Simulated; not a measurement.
# The cost of calculations on C4H10Zn

The system is C4H10Zn in a periodic box. A run at the HSE06-D3(BJ) level (15 atoms, 1×1×1 k mesh) finished in 28 s, on one NVIDIA H100 GPU and 2 threads of an AMD EPYC 7R13 (Zen 3). Every run below took under a minute.

Cell: 15 atoms, edges of 16.638, 17.138 and 17.638 Å, angles of 90°. Single points, run with an electronic-structure code. Settings: a 1×1×1 k mesh; no spin polarisation. Hardware for each run: one NVIDIA H100 GPU and 2 threads of an AMD EPYC 7R13 (Zen 3).

| Method | Basis | Gap (eV) | Largest force (eV/Å) | Wall time | Notes |
| --- | --- | --- | --- | --- | --- |
| PBE | PAW, 420 eV | 4.55 | 0.009 | 18 s | also forces |
| PBEsol | PAW, 420 eV | 4.60 | 0.321 | 16 s | also forces |
| r²SCAN | PAW, 500 eV | 5.18 | 0.248 | 23 s | also forces |
| HSE06-D3(BJ) | PAW, 420 eV | 5.52 | – | 28 s |  |

No ratio to PBE is drawn for r²SCAN or HSE06-D3(BJ), since the runs differ in settings. The gap is 0.97 eV wider with HSE06-D3(BJ) than with PBE.

Times are wall-clock times, each measured once on a shared host, where other jobs can slow it. Other jobs may have used the GPU too. The times of the program are those of a development build of December 2026. Gaps lie between the cell's highest filled and lowest empty level on the k mesh. Results belong to these settings; their convergence is not shown here.
